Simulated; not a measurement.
# Hf7TaO16: results and run times by method

The system is a supercell of composition Hf7TaO16. A run at the HSE06 level (24 atoms, 1×1×1 shifted k mesh) took 55 s, on 8 threads of an Intel Xeon Platinum 8488C (Sapphire Rapids), building on an earlier run. Every run below took under a minute.

Cell: 24 atoms, edges of 7.192, 7.352 and 7.330 Å, angles of 58.7°, 60.8° and 60.5°, 11.41 Å³ per atom. Single points with forces, computed with an electronic-structure code. Settings: a 1×1×1 shifted k mesh; spin-polarised; total moment held. Hardware for each run: 8 threads of an Intel Xeon Platinum 8488C (Sapphire Rapids).

| Method | Basis | Gap (eV) | Largest force (eV/Å) | Net moment (μB) | Wall time | Notes |
| --- | --- | --- | --- | --- | --- | --- |
| PBE | PAW (an earlier set), 550 eV | 0.33 | 0.014 | 1.00 | 4.4 s |  |
| r²SCAN | PAW (an earlier set), 500 eV | 0.66 | 0.240 | 1.00 | 7.1 s |  |
| HSE06 | PAW (an earlier set), 420 eV | 1.71 | 0.332 | 1.00 | 55 s | started from an earlier run; also populations, field gradients and analysis of states |

No ratio to PBE is drawn for r²SCAN or HSE06, since the runs differ in settings.

The HSE06 run was launched with `dft run input.yaml --threads 8 --pin off --max-ram 18841MiB --backend cpu --events-out ev --progress --plain --runs-dir out`.

Times are wall-clock times, each measured once on a shared host, where other jobs can slow it. The times of the program are those of a development build of December 2026. With spin, its times can include a search for a lower state. Gaps lie between the cell's highest filled and lowest empty level on the k mesh. The 1×1×1 mesh is coarse, and a denser one would cost more. Results belong to these settings; their convergence is not shown here.
